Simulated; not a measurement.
# What PBE and r²SCAN cost for MoHg2CTe2

The system is a crystal of composition MoHg2CTe2. A run at the r²SCAN level (6 atoms, 12×12×4 k mesh) finished in 38 s, on 1 thread of an Intel Xeon Platinum 8375C (Ice Lake). Every run below took under five minutes.

Starting cell: 6 atoms, space group P-3m1, edges of 3.600, 3.600 and 12.257 Å, angles of 90°, 90° and 120°, 22.93 Å³ per atom. Relaxation of cell and atoms, computed with an electronic-structure code. Settings: plane waves to 420 eV with PAW; a 12×12×4 k mesh; no spin polarisation. PBE took 1.8 min on 1 thread of an Intel Xeon Platinum 8375C (Ice Lake). Result: relaxed volume 22.98 Å³/atom, no gap.

Another cell: 6 atoms, space group P-3m1, edges of 3.593, 3.593 and 12.328 Å, angles of 90°, 90° and 120°, 22.98 Å³ per atom. Single point with forces and stress, run with an electronic-structure code. Settings: plane waves to 500 eV with PAW; a 12×12×4 k mesh; no spin polarisation. r²SCAN took 38 s on 1 thread of an Intel Xeon Platinum 8375C (Ice Lake). Result: no gap, pressure −1.4 GPa, largest force 0.153 eV/Å.

The r²SCAN run was launched with `dft run input.yaml --threads 1 --pin off --max-ram 2560MiB --backend cpu --events-out ev --progress --plain --runs-dir out`.

Times are wall-clock times, each measured once on a shared host, where other jobs can slow it. The times of the program are those of a development build of December 2026. The results hold for the settings shown, and need not be converged.
